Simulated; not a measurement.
# What RPBE and r²SCAN0 cost for CH3NOSi

CH3NOSi has 7 atoms, and is taken here with a charge of −1 and with spin multiplicity 2. A run at the r²SCAN0-D3(BJ)/ANO-RCC-VTZP level (166 basis functions) needed 31 s, on 2 threads of an Arm Neoverse V1. Every run below took under a minute.

Neighbour distances include: Si–O 1.63 Å, Si–N 1.76 Å, Si–C 1.76 Å, C–N 1.29 Å. Single points with forces, computed with an electronic-structure code. Settings: unrestricted. Each one ran with 2 threads of an Arm Neoverse V1.

| Method | Basis | Energy (hartree) | Wall time |
| --- | --- | --- | --- |
| RPBE | aug-cc-pVDZ (123 functions) | −459.33869 | 19 s |
| r²SCAN0-D3(BJ) | ANO-RCC-VTZP (166 functions) | −459.99150 | 31 s |

No ratio is drawn from the two times, since the runs differ in settings.

The r²SCAN0-D3(BJ)/ANO-RCC-VTZP run was launched with `dft run in.yaml --threads 2 --pin off --events-out ev --progress --plain --max-ram 4352MiB`.

Times are wall-clock times, each measured once on a host shared with other jobs, which makes it rough. The program was a development build of December 2026, and later builds may differ in speed. Unless noted, its times include a search for a lower state from other starts. The results hold for the settings shown, and need not be converged.
